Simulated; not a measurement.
# How long does r²SCAN take for AlGeSiH4?

AlGeSiH4 has 7 atoms, and is taken here as neutral and with spin multiplicity 2. A run at the r²SCAN-D4/def2-SVP level (88 basis functions) finished in 4.5 s, on 2 threads of an Arm Neoverse V2.

Neighbour distances include: Ge–Si 2.22 Å, Al–Ge 2.64 Å, Al–Si 2.66 Å, Si–H 1.49 Å. Single points, computed with an electronic-structure code. Settings: unrestricted. Each one ran with 2 threads of an Arm Neoverse V2.

| Method | Basis | Energy (hartree) | Wall time | Notes |
| --- | --- | --- | --- | --- |
| r²SCAN-D4 | def2-SVP (88 functions) | −2610.72692 | 4.5 s | no search from other starts |
| HF | STO-3G (40 functions) | −2578.49464 | 1.4 s |  |

No ratio is drawn from the two times, since the runs differ in settings. ⟨S²⟩ of the unrestricted determinant reaches 1.04, against 0.75 for a pure spin state.

The r²SCAN-D4/def2-SVP run was launched with `dft run input.yaml --threads 2 --pin off --max-ram 4350MiB --events-out events.jsonl --progress --plain --runs-dir runs`.

Times are wall-clock times, each measured once on a host shared with other jobs, which makes it rough. The times of the program are those of a development build of December 2026. Unless noted, its times include a search for a lower state from other starts. The results hold for the settings shown, and need not be converged.
